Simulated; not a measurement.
# C4H3B: results and run times by method

C4H3B (SMILES BC#CC#C) has 8 atoms, and is taken here as neutral and with spin multiplicity 1. A run at the r²SCAN-D4/def2-SVP level (85 basis functions) took 2.5 s, on 1 thread of an Intel Xeon at 2.5 GHz (Skylake/Cascade Lake).

Neighbour distances: C–C 1.21 to 1.35 Å, B–C 1.49 Å, C–H 1.05 Å, B–H 1.17 Å. Single points, computed with an electronic-structure code. Hardware for each run: 1 thread of an Intel Xeon at 2.5 GHz (Skylake/Cascade Lake).

| Method | Basis | Energy (hartree) | Wall time | Notes |
| --- | --- | --- | --- | --- |
| r²SCAN-D4 | def2-SVP (85 functions) | −178.68207 | 2.5 s | no search from other starts |
| HF | STO-3G (28 functions) | −175.55722 | 0.39 s |  |

No ratio is drawn from the two times, since the runs differ in settings.

The r²SCAN-D4/def2-SVP run was launched with `dft run input.yaml --threads 1 --pin off --max-ram 2610MiB --events-out events.jsonl --progress --plain --runs-dir runs`.

Times are wall-clock times, each measured once on a host shared with other jobs, which makes it rough. The program was a development build of December 2026, and later builds may differ in speed. Unless noted, its times include a search for a lower state from other starts. Results belong to these settings; their convergence is not shown here.
